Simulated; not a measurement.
# SnBr2: results and run times by method

SnBr2 has 3 atoms, and is taken here with a charge of −1 and with spin multiplicity 2. A run at the CCSD(T)/def2-SVPD level (114 basis functions) needed 19 s, on 4 threads of an Arm Neoverse V2, building on an earlier run.

Neighbour distances: Sn–Br 2.69 Å. Single points, run with an electronic-structure code. Settings: unrestricted; no search from other starts; core potential; started from an earlier run. Each run used 4 threads of an Arm Neoverse V2.

| Method | Basis | Energy (hartree) | Correlation energy (hartree) | Wall time | Notes |
| --- | --- | --- | --- | --- | --- |
| BLYP-D4 | def2-TZVPD (170 functions) | −5362.81273 | – | 4.2 s |  |
| PBE-D4 | def2-TZVPD (170 functions) | −5362.03131 | – | 3.3 s |  |
| r²SCAN-D4 | def2-TZVPD (170 functions) | −5362.85455 | – | 8.0 s |  |
| HF | def2-TZVPD (170 functions) | −5358.36957 | – | 3.5 s |  |
| r²SCAN0-D4 | def2-TZVPD (170 functions) | −5362.82480 | – | 11 s |  |
| ωB97M-V | def2-TZVPD (170 functions) | −5362.46710 | – | 18 s |  |
| ωB97X-V | def2-TZVPD (170 functions) | −5362.30249 | – | 14 s |  |
| MP2 | def2-TZVPD (170 functions) | −5359.22160 | −0.85203 | 4.5 s | 22 frozen orbitals |
| RPA@PBE | def2-TZVPD (170 functions) | −5359.54775 | −1.22703 | 6.5 s | 22 frozen orbitals |
| CCSD(T) | def2-SVPD (114 functions) | −5358.33151 | −0.59182 | 19 s | 22 frozen orbitals |

No ratio to PBE-D4/def2-TZVPD is drawn for the higher levels, because of different settings or a start from an earlier run. The highest filled level lies above zero in at least one run, where the extra charge is then held only by the finite basis.

The CCSD(T)/def2-SVPD run was launched with `dft run in.yaml --threads 4 --pin off --events-out ev --progress --plain --max-ram 3916MiB`.

Times are wall-clock times, each measured once on a shared host, where other jobs can slow it. The program was a development build of December 2026, and later builds may differ in speed. The results hold for the settings shown, and need not be converged.
